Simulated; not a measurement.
# The cost of calculations on CH3BI

CH3BI (SMILES [CH2]BI) has 6 atoms, and is taken here as neutral and with spin multiplicity 2. A run at the CCSD(T)/def2-SVP level (69 basis functions) needed 13 s, on 1 thread of an Arm Neoverse V1. Every run below took under a minute.

Neighbour distances: B–I 2.13 Å, B–C 1.52 Å, C–H 1.09 to 1.10 Å, B–H 1.20 Å. Single points, computed with an electronic-structure code. Settings: unrestricted; core potential. Each one ran with 1 thread of an Arm Neoverse V1.

| Method | Basis | Energy (hartree) | Correlation energy (hartree) | Dipole (D) | Wall time | Notes |
| --- | --- | --- | --- | --- | --- | --- |
| PBE0 | def2-TZVPD (160 functions) | −362.38411 | – | 1.60 | 9.6 s | also forces |
| MP2 | def2-TZVPP (154 functions) | −361.70935 | −0.73824 | – | 7.5 s | 6 frozen orbitals |
| CCSD(T) | def2-SVP (69 functions) | −361.25231 | −0.36114 | – | 13 s | 6 frozen orbitals |

No ratio to PBE0/def2-TZVPD is drawn for MP2/def2-TZVPP or CCSD(T)/def2-SVP, since the runs differ in settings.

Another geometry was used too. Neighbour distances: B–I 2.13 Å, B–C 1.49 Å, C–H 1.08 Å, B–H 1.17 Å. Single point, computed with an electronic-structure code. Settings: def2-SVP (69 functions); unrestricted; no search from other starts; core potential. r²SCAN-D4 took 3.3 s on 1 thread of an Arm Neoverse V1. Result: energy −362.45131 hartree.

The CCSD(T)/def2-SVP run was launched with `dft run input.yaml --threads 1 --pin off --max-ram 2610MiB --events-out events.jsonl --progress --plain --runs-dir runs`.

Each time is the wall time of a single run on a shared host, where other jobs can slow it. The program was a development build of December 2026, and later builds may differ in speed. Unless noted, its times include a search for a lower state from other starts. The results hold for the settings shown, and need not be converged.
